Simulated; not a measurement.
The cost of calculations on C10H10O2Ru

C10H10O2Ru has 23 atoms, and is taken here as neutral and with spin multiplicity 1. A run at the CCSD(T)/def2-SVP level (249 basis functions) took 8.0 s, on one NVIDIA H100 GPU and 2 threads of an AMD EPYC 7R13 (Zen 3), building on an earlier run. Every run below took under ten seconds.

Neighbour distances: Ru–C 1.85 to 2.30 Å, C–O 1.17 Å, C–C 1.35 to 1.48 Å, C–H 1.10 to 1.11 Å. Single points, computed with an electronic-structure code. Settings: no search from other starts. Each run used one NVIDIA H100 GPU and 2 threads of an AMD EPYC 7R13 (Zen 3).

Method     Basis                      Energy (hartree)  Correlation energy (hartree)  HOMO–LUMO gap (eV)  Dipole (D)  Wall time  Notes
BLYP-D4    def2-TZVP (472 functions)  −632.56775        –                             3.40                –           2.7 s      density fitting; core potential; started from an earlier run
PBE-D4     def2-TZVP (472 functions)  −632.13262        –                             3.44                4.05        2.8 s      density fitting; core potential; started from an earlier run; also forces
r²SCAN-D4  def2-TZVP (472 functions)  −632.48052        –                             3.76                –           2.8 s      density fitting; core potential; started from an earlier run
HF         STO-3G (97 functions)      −4925.23997       –                             12.36               –           1.7 s
B3LYP-D4   def2-TZVP (472 functions)  −632.77893        –                             4.92                –           2.3 s      density fitting; core potential; started from an earlier run
BHLYP-D4   def2-TZVP (472 functions)  −632.25218        –                             7.22                –           2.4 s      density fitting; core potential; started from an earlier run
ωB97M-V    def2-SVP (249 functions)   −631.78414        –                             –                   3.67        5.5 s      core potential; also forces
MP2        def2-TZVP (472 functions)  −631.19697        −2.67461                      –                   –           3.0 s      12 frozen orbitals; core potential; started from an earlier run
RPA@PBE    def2-TZVP (472 functions)  −632.31152        −3.95369                      –                   –           5.5 s      12 frozen orbitals; core potential; started from an earlier run
CCSD(T)    def2-SVP (249 functions)   −630.20207        −2.31331                      –                   –           8.0 s      12 frozen orbitals; core potential; started from an earlier run

No ratio to PBE-D4/def2-TZVP is drawn for the higher levels, since the runs differ in settings.

The CCSD(T)/def2-SVP run was launched with:
    dft run in.yaml --threads 2 --pin off --events-out ev --progress --plain --max-ram 22528MiB --backend cuda --devices 0, --max-vram 18GiB

Each time is the wall time of a single run on a shared host, where other jobs can slow it. Other jobs may have used the GPU too. The times of the program are those of a development build of December 2026. Results belong to these settings; their convergence is not shown here.
